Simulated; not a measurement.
How long does CCSD(T) take for C3H7FO2?

C3H7FO2 (SMILES COC(F)OC) has 13 atoms, and is taken here as neutral and with spin multiplicity 1. A run at the CCSD(T)/def2-TZVPP level (284 basis functions) finished in 11 s, on one NVIDIA H100 GPU and 2 threads of an AMD EPYC 7R13 (Zen 3). Every run below took under a minute.

Neighbour distances: C–F 1.36 Å, C–O 1.36 to 1.41 Å, C–H 1.09 to 1.11 Å. Single points, computed with an electronic-structure code. Each one ran with one NVIDIA H100 GPU and 2 threads of an AMD EPYC 7R13 (Zen 3).

Method     Basis                       Energy (hartree)  Correlation energy (hartree)  HOMO–LUMO gap (eV)  Dipole (D)  Wall time  Notes
PBE-D4     def2-TZVPP (284 functions)  −368.55346        –                             7.20                2.70        3.0 s      also forces
r²SCAN-D4  def2-TZVPP (284 functions)  −368.77520        –                             8.28                2.81        3.0 s      also forces
PBE0-D4    def2-TZVPP (284 functions)  −368.56809        –                             9.63                –           3.4 s
ωB97M-V    def2-TZVPP (284 functions)  −368.82975        –                             13.53               2.92        8.0 s      also forces
ωB97X-V    def2-TZVPP (284 functions)  −368.84480        –                             13.99               –           4.8 s
B2PLYP     def2-TZVPP (284 functions)  −368.69931        –                             –                   –           3.9 s      6 frozen orbitals
MP2        def2-QZVPP (552 functions)  −368.32940        −1.32901                      –                   –           4.1 s      6 frozen orbitals
CCSD(T)    def2-TZVPP (284 functions)  −368.29804        −1.31450                      –                   –           11 s       6 frozen orbitals

No ratio to PBE-D4/def2-TZVPP is drawn for the higher levels, because of different settings or a GPU on a shared host.

The CCSD(T)/def2-TZVPP run was launched with:
    dft run in.yaml --threads 2 --pin off --events-out ev --progress --plain --max-ram 22528MiB --backend cuda --devices 0, --max-vram 18GiB

Times are wall-clock times, each measured once on a shared host, where other jobs can slow it. Other jobs may have used the GPU too. The program was a development build of December 2026, and later builds may differ in speed. Unless noted, its times include a search for a lower state from other starts. The results hold for the settings shown, and need not be converged.
